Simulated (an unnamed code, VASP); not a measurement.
# MnS at 7 levels of theory: results, times and hardware

The system is a crystal of composition MnS. A relaxation of cell and atoms at the HSE06 level (2 atoms, 5×5×5 k mesh) finished in 8.2 min in the unnamed code, on 2 threads of an Intel Xeon at 2.5 GHz (Skylake/Cascade Lake).

Starting cell: 2 atoms, space group F-43m, edges of 3.498 Å, angles of 60°, 15.13 Å³ per atom. Relaxations of cell and atoms, computed with the unnamed code. Settings: spin-polarised.

| Method | Basis | k mesh | Relaxed volume (Å³/atom) | Gap (eV) | Net moment (μB) | Wall time | Hardware | Notes |
| --- | --- | --- | --- | --- | --- | --- | --- | --- |
| PBE-D4 | PAW, 420 eV | 9×9×9 | 14.93 | none | 0.21 | 40 s | 2 threads, Intel Xeon at 2.5 GHz (Skylake/Cascade Lake) |  |
| r²SCAN | PAW, 500 eV | 9×9×9 | 22.51 | 0.76 | 5.00 | 72 s | 2 threads, Intel Xeon Platinum 8259CL (Cascade Lake) | also fields on a grid |
| HF | PAW, 420 eV | 5×5×5 | 26.01 | 8.55 | 5.00 | 12 min | 2 threads, Intel Xeon at 2.5 GHz (Skylake/Cascade Lake) |  |
| HSE06 | PAW, 420 eV | 5×5×5 | 22.95 | 2.07 | 5.00 | 8.2 min | 2 threads, Intel Xeon at 2.5 GHz (Skylake/Cascade Lake) |  |

No ratio to PBE-D4 is drawn for r²SCAN or HSE06, since the runs differ in hardware or settings.

The cell is the same as at the start above. Single points with populations, computed with VASP 6.6.1. Settings: spin-polarised.

| Method | Basis | k mesh | Gap (eV) | Pressure (GPa) | Net moment (μB) | Hardware | Notes |
| --- | --- | --- | --- | --- | --- | --- | --- |
| RPBE-D3(BJ) | PAW (Mn_pv, S), 520 eV | 9×9×9 | none | −18.6 | 0.00 | 1 MPI rank, Intel Xeon 6975P-C (Granite Rapids) |  |
| r²SCAN | PAW (Mn_pv, S), 520 eV | 9×9×9 | none | 1.2 | 0.00 | 1 MPI rank, Intel Xeon 6975P-C (Granite Rapids) |  |
| HF | PAW (Mn_pv, S), 520 eV | 5×5×5 | none | 34.1 | 0.06 | 1 MPI rank, Intel Xeon Platinum 8375C (Ice Lake) |  |
| HSE06 | PAW (Mn_pv, S), 400 eV | 5×5×5 | none | 3.0 | 0.00 | 1 MPI rank, AMD EPYC (Zen 5) | also fields on a grid |

The cell is the same as above. Single points with forces and stress, run with the unnamed code. Settings: spin-polarised.

| Method | Basis | k mesh | Gap (eV) | Pressure (GPa) | Net moment (μB) | Wall time | Hardware | Notes |
| --- | --- | --- | --- | --- | --- | --- | --- | --- |
| PBEsol-D4+U | all-electron LAPW | 9×9×9 | none | 49.7 | 4.60 | 17 s | 2 threads, Arm Neoverse V2 | U = 4.5 eV on Mn |
| PBE0 | PAW, 420 eV | 6×6×6 | none | 51.8 | 4.58 | 4.2 min | 1 × NVIDIA H100 + 2 threads, AMD EPYC 7R13 (Zen 3) |  |

No ratio is drawn from the two times, since the runs differ in hardware and settings.

The HSE06 (unnamed code) run was launched with `dft run input.yaml --threads 2 --pin off --max-ram 5632MiB --backend cpu --events-out ev --progress --plain --runs-dir out`.

Each time is the wall time of a single run on a shared host, where other jobs can slow it. Other jobs may have used the GPU too. The times of the unnamed code are those of a development build of December 2026. With spin, its times can include a search for a lower state. Gaps are read on the k mesh, which can miss the band edges. Some runs may not have reached the lowest state. The results hold for the settings shown, and need not be converged.
